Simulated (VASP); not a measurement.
# What PBEsol and r²SCAN cost for Ta3Tc

The system is a crystal of composition Ta3Tc. A run at the r²SCAN level (4 atoms, 4×4×4 k mesh) took 60 s in VASP, with 1 MPI rank on an Intel Xeon. Every run below took under five minutes.

Cell: 4 atoms, space group Pm-3m, edges of 4.125 Å, angles of 90°, 17.55 Å³ per atom. Single point, run with VASP 6.6.1. Settings: plane waves to 520 eV with PAW (Ta_pv, Tc_pv); a 4×4×4 k mesh; no spin polarisation. r²SCAN took 60 s with 1 MPI rank on an Intel Xeon. Result: no gap, pressure 0.0 GPa.

The time of r²SCAN includes a first step with PBE, which took 16 s.

Another cell: 4 atoms, space group Pm-3m, edges of 4.096 Å, angles of 90°, 17.18 Å³ per atom. Single point with fields on a grid, run with VASP 6.6.1. Settings: plane waves to 520 eV with PAW (Ta_pv, Tc_pv); a 4×4×4 k mesh; no spin polarisation. PBEsol took 11 s with 1 MPI rank on an Intel Xeon 6975P-C (Granite Rapids). Result: no gap, pressure −0.1 GPa.

Each step of the r²SCAN run was launched with `mpirun -np 1 vasp_std > vasp.out`.

Each time is the wall time of a single run on a host shared with other jobs, which makes it rough. Results belong to these settings; their convergence is not shown here.
